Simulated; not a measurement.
# How long does PBE0 take for C10H12HfO2?

C10H12HfO2 has 25 atoms, and is taken here with a charge of +1 and with spin multiplicity 2. A run at the PBE0-D4/def2-SVP level (260 basis functions) needed 12 s, on 4 threads of an AMD EPYC 9R45 (Zen 5). Every run below took under a minute.

Neighbour distances include: Hf–O 2.00 Å, Hf–C 2.56 to 2.57 Å, C–C 1.42 to 1.43 Å, O–H 0.97 Å. Single points, computed with an electronic-structure code. Settings: def2-SVP (260 functions); unrestricted; no search from other starts; core potential. Each run used 4 threads of an AMD EPYC 9R45 (Zen 5).

| Method | Energy (hartree) | Wall time | Notes |
| --- | --- | --- | --- |
| PBE-D4 | −585.62807 | 4.6 s | started from an earlier run |
| B97M-V | −586.20514 | 20 s | started from an earlier run |
| PBE0-D4 | −585.62270 | 12 s |  |

No ratio to PBE-D4 is drawn for B97M-V or PBE0-D4, because of different settings or a start from an earlier run.

The PBE0-D4 run was launched with `dft run in.yaml --threads 4 --pin off --events-out ev --progress --plain --max-ram 6963MiB`.

Times are wall-clock times, each measured once on a host shared with other jobs, which makes it rough. The times of the program are those of a development build of December 2026. Results belong to these settings; their convergence is not shown here.
